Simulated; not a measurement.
# How long does CCSD(T) take for C3H8Ga?

C3H8Ga (SMILES C[CH2][Ga+][CH3]) has 12 atoms, and is taken here with a charge of +1 and with spin multiplicity 1. A run at the CCSD(T)/def2-SVP level (114 basis functions) finished in 12 s, on 2 threads of an Intel Xeon at 2.7 GHz. Every run below took under a minute.

Neighbour distances: Ga–C 1.93 to 1.95 Å, C–C 1.54 Å, C–H 1.11 Å. Single points, run with an electronic-structure code. Each one ran with 2 threads of an Intel Xeon at 2.7 GHz.
- PBE0 (def2-TZVPD, 237 functions; also forces): 9.3 s; energy −2043.37222 hartree, HOMO–LUMO gap 6.74 eV
- MP2 (def2-TZVPP, 253 functions; 12 frozen orbitals): 6.3 s; energy −2042.05395 hartree, correlation energy −0.73513 hartree
- CCSD(T) (def2-SVP, 114 functions; 12 frozen orbitals): 12 s; energy −2041.63015 hartree, correlation energy −0.68960 hartree

No ratio to PBE0/def2-TZVPD is drawn for MP2/def2-TZVPP or CCSD(T)/def2-SVP, since the runs differ in settings.

Another geometry was used too. Neighbour distances: Ga–C 2.07 to 2.12 Å, C–C 1.52 Å, C–H 1.09 to 1.10 Å. Single point, computed with an electronic-structure code. Settings: def2-SVP (114 functions); no search from other starts. r²SCAN-D4 took 1.7 s on 2 threads of an Intel Xeon at 2.7 GHz. Result: energy −2043.29677 hartree.

The CCSD(T)/def2-SVP run was launched with `dft run input.yaml --threads 2 --pin off --max-ram 4350MiB --events-out events.jsonl --progress --plain --runs-dir runs`.

Times are wall-clock times, each measured once on a shared host, where other jobs can slow it. The program was a development build of December 2026, and later builds may differ in speed. Unless noted, its times include a search for a lower state from other starts. The results hold for the settings shown, and need not be converged.
